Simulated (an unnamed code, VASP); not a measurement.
# What PBE and B3LYP cost for PdTe

The system is a crystal of composition PdTe. A relaxation of cell and atoms at the B3LYP level (2 atoms, 4×4×4 k mesh) took 67 s in the unnamed code, on one NVIDIA H100 GPU and 2 threads of an AMD EPYC 7R13 (Zen 3).

Starting cell: 2 atoms, space group P-6m2, edges of 4.035, 4.035 and 3.938 Å, angles of 90°, 90° and 120°, 27.76 Å³ per atom. Relaxations of cell and atoms, computed with the unnamed code. Settings: no spin polarisation.

| Method | Basis | k mesh | Relaxed volume (Å³/atom) | Gap (eV) | Wall time | Hardware |
| --- | --- | --- | --- | --- | --- | --- |
| PBE | all-electron LAPW | 8×8×7 | 22.99 | none | 3.3 min | 1 thread, Intel Xeon at 2.5 GHz (Skylake/Cascade Lake) |
| r²SCAN | PAW, 500 eV | 8×8×7 | 22.62 | none | 76 s | 2 threads, Arm Neoverse V1 |
| B3LYP | PAW, 420 eV | 4×4×4 | 23.71 | none | 67 s | 1 × NVIDIA H100 + 2 threads, AMD EPYC 7R13 (Zen 3) |
| PBE0 | PAW, 420 eV | 4×4×4 | 22.18 | none | 1.7 min | 1 × NVIDIA H100 + 2 threads, AMD EPYC 7R13 (Zen 3) |
| PBEsol0 | PAW, 420 eV | 4×4×4 | 21.33 | none | 54 s | 1 × NVIDIA H100 + 2 threads, AMD EPYC 7R13 (Zen 3) |

No ratio to PBE is drawn for the higher levels, since the runs differ in hardware and settings.

The cell is the same as at the start above. Single points with forces and stress, computed with VASP 6.6.1. Settings: no spin polarisation.

| Method | Basis | k mesh | Gap (eV) | Pressure (GPa) | Hardware | Notes |
| --- | --- | --- | --- | --- | --- | --- |
| PBE | PAW (Pd, Te), 500 eV | 8×8×7 | none | −11.2 | 1 MPI rank, Intel Xeon |  |
| r²SCAN+U | PAW (Pd, Te), 550 eV | 8×8×7 | none | −12.4 | 1 MPI rank, AMD EPYC (Zen 5) | U = 1 eV on Pd |
| PBE0 | PAW (Pd, Te), 400 eV | 4×4×4 | none | −13.8 | 1 MPI rank, AMD EPYC (Zen 5) | also fields on a grid |

Each step of the PBE0 (VASP) run was launched with `mpirun -np 1 vasp_std > vasp.out`.

Each time is the wall time of a single run on a shared host, where other jobs can slow it. Other jobs may have used the GPU too. The times of the unnamed code are those of a development build of December 2026. The 4×4×4 mesh is coarse, and a denser one would cost more. The results hold for the settings shown, and need not be converged.
